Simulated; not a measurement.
# The cost of calculations on BSnH5O

BSnH5O has 8 atoms, and is taken here as neutral and with spin multiplicity 1. A run at the CCSD(T)/def2-TZVPP level (182 basis functions) needed 84 s, on 2 threads of an Arm Neoverse V1. Every run below took under five minutes.

Neighbour distances include: Sn–O 2.38 Å, B–Sn 2.18 Å, Sn–H 2.09 Å, O–H 0.96 to 0.97 Å. Single points, run with an electronic-structure code. Settings: def2-TZVPP (182 functions); core potential. Each one ran with 2 threads of an Arm Neoverse V1.
- PBE-D4: 2.2 s; energy −317.27225 hartree
- r²SCAN-D4: 4.3 s; energy −317.42030 hartree
- B3LYP-D4: 3.1 s; energy −317.49192 hartree
- PBE0-D4: 2.9 s; energy −317.28602 hartree, HOMO–LUMO gap 3.66 eV
- ωB97M-V: 11 s; energy −317.29711 hartree
- CCSD(T) (6 frozen orbitals): 84 s; energy −316.55211 hartree, correlation energy −0.74490 hartree

At the same numerical settings on the same kind of machine, r²SCAN-D4 took about 2.0 times as long as PBE-D4, ωB97M-V about 5.1 times and CCSD(T) about 39 times.

The CCSD(T) run was launched with `dft run in.yaml --threads 2 --pin off --events-out ev --progress --plain --max-ram 4352MiB`.

Times are wall-clock times, each measured once on a host shared with other jobs, which makes it rough. The times of the program are those of a development build of December 2026. Unless noted, its times include a search for a lower state from other starts. The results hold for the settings shown, and need not be converged.
